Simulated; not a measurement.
# How long does r²SCAN take for BGeH5S?

BGeH5S (SMILES [BH3-][S+]=[GeH2]) has 8 atoms, and is taken here as neutral and with spin multiplicity 1. A run at the r²SCAN-D4/def2-SVP level (89 basis functions) finished in 0.83 s, on 2 threads of an Intel Xeon 6975P-C (Granite Rapids).

Neighbour distances: Ge–S 2.07 Å, B–S 2.08 Å, Ge–H 1.53 to 1.54 Å, B–H 1.18 to 1.20 Å. Single points, run with an electronic-structure code. Each run used 2 threads of an Intel Xeon 6975P-C (Granite Rapids).

| Method | Basis | Energy (hartree) | HOMO–LUMO gap (eV) | Wall time | Notes |
| --- | --- | --- | --- | --- | --- |
| r²SCAN-D4 | def2-SVP (89 functions) | −2502.55346 | 2.67 | 0.83 s | no search from other starts |
| HF | STO-3G (37 functions) | −2472.17219 | – | 0.14 s |  |

No cost ratio is given, since the runs differ in settings.

The r²SCAN-D4/def2-SVP run was launched with `dft run input.yaml --threads 2 --pin off --max-ram 4350MiB --events-out events.jsonl --progress --plain --runs-dir runs`.

Each time is the wall time of a single run on a shared host, where other jobs can slow it. The program was a development build of December 2026, and later builds may differ in speed. Unless noted, its times include a search for a lower state from other starts. Results belong to these settings; their convergence is not shown here.
